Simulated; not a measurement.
# What PBE and HSE06 cost for Si36C36

The system is a supercell of composition Si36C36. A run at the HSE06 level (72 atoms, 2×2×2 k mesh) needed 4.8 min, on 8 threads of an Arm Neoverse V1.

Cell: 72 atoms, edges of 9.219, 9.219 and 10.053 Å, angles of 90°, 90° and 120°, 10.28 Å³ per atom. Single points with analysis of states, computed with an electronic-structure code. Settings: plane waves to 420 eV with PAW; a 2×2×2 k mesh; no spin polarisation. Each one ran with 8 threads of an Arm Neoverse V1.

| Method | Gap (eV) | Wall time |
| --- | --- | --- |
| PBE | 2.23 | 9.6 s |
| HSE06 | 3.15 | 4.8 min |

No cost ratio is given, since the runs differ in settings. From PBE to HSE06 the gap goes from 2.23 to 3.15 eV.

The HSE06 run was launched with `dft run input.yaml --threads 8 --pin off --max-ram 32768MiB --backend cpu --events-out ev --progress --plain --runs-dir out`.

Times are wall-clock times, each measured once on a host shared with other jobs, which makes it rough. The times of the program are those of a development build of December 2026. Gaps lie between the cell's highest filled and lowest empty level on the k mesh. Results belong to these settings; their convergence is not shown here.
